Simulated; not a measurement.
# What PBE and r²SCAN cost for La2Bi

The system is a crystal of composition La2Bi. A relaxation of cell and atoms at the r²SCAN level (6 atoms, 10×10×10 k mesh) needed 68 s, on 8 threads of an Arm Neoverse V2. Every run below took under five minutes.

Starting cell: 6 atoms, space group I4/mmm, edges of 9.979 Å, angles of 152.7°, 152.7° and 39°, 34.86 Å³ per atom. Relaxations of cell and atoms, computed with an electronic-structure code. Settings: a 10×10×10 k mesh; no spin polarisation. Each run used 8 threads of an Arm Neoverse V2.

| Method | Basis | Relaxed volume (Å³/atom) | Gap (eV) | Wall time | Notes |
| --- | --- | --- | --- | --- | --- |
| PBE | PAW, 420 eV | 34.45 | none | 48 s | also fields on a grid |
| PBEsol | PAW, 420 eV | 32.68 | none | 49 s | also fields on a grid |
| r²SCAN | PAW, 500 eV | 34.35 | none | 68 s |  |

No ratio to PBE is drawn for r²SCAN, since the runs differ in settings.

The r²SCAN run was launched with `dft run input.yaml --threads 8 --pin off --max-ram 14336MiB --backend cpu --events-out ev --progress --plain --runs-dir out`.

Each time is the wall time of a single run on a host shared with other jobs, which makes it rough. The program was a development build of December 2026, and later builds may differ in speed. The results hold for the settings shown, and need not be converged.
